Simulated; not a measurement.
# C7H5NS at 8 levels of theory: results, times and hardware

C7H5NS has 14 atoms, and is taken here with a charge of +1 and with spin multiplicity 2. A run at the CCSD(T)/def2-TZVPP level (360 basis functions) finished in 3.4 min, on one NVIDIA H100 GPU and 2 threads of an AMD EPYC 7R13 (Zen 3). Every run below took under five minutes.

Neighbour distances: C–S 1.72 to 1.73 Å, C–N 1.29 to 1.38 Å, C–C 1.38 to 1.41 Å, C–H 1.08 Å. Single points, run with an electronic-structure code. Settings: unrestricted. Hardware for each run: one NVIDIA H100 GPU and 2 threads of an AMD EPYC 7R13 (Zen 3).

| Method | Basis | Energy (hartree) | Correlation energy (hartree) | Wall time | Notes |
| --- | --- | --- | --- | --- | --- |
| PBE-D4 | def2-TZVPP (360 functions) | −721.96961 | – | 14 s |  |
| r²SCAN-D4 | def2-TZVPP (360 functions) | −722.32021 | – | 19 s |  |
| B3LYP-D4 | def2-TZVPP (360 functions) | −722.56416 | – | 15 s |  |
| PBE0-D4 | def2-TZVPP (360 functions) | −722.01330 | – | 13 s |  |
| ωB97M-V | def2-TZVPP (360 functions) | −722.37868 | – | 20 s |  |
| B2PLYP | def2-TZVPP (360 functions) | −722.11626 | – | 14 s | 13 frozen orbitals |
| MP2 | def2-QZVPP (676 functions) | −721.31615 | −1.47324 | 48 s | 13 frozen orbitals |
| CCSD(T) | def2-TZVPP (360 functions) | −721.32957 | −1.51094 | 3.4 min | 13 frozen orbitals |

No ratio to PBE-D4/def2-TZVPP is drawn for the higher levels, because of different settings or searches for a lower state. ⟨S²⟩ of the unrestricted determinant reaches 1.01, against 0.75 for a pure spin state.

The CCSD(T)/def2-TZVPP run was launched with `dft run in.yaml --threads 2 --pin off --events-out ev --progress --plain --max-ram 32768MiB --backend cuda --devices 0, --max-vram 18GiB`.

Each time is the wall time of a single run on a shared host, where other jobs can slow it. Other jobs may have used the GPU too. The program was a development build of December 2026, and later builds may differ in speed. Unless noted, its times include a search for a lower state from other starts. Results belong to these settings; their convergence is not shown here.
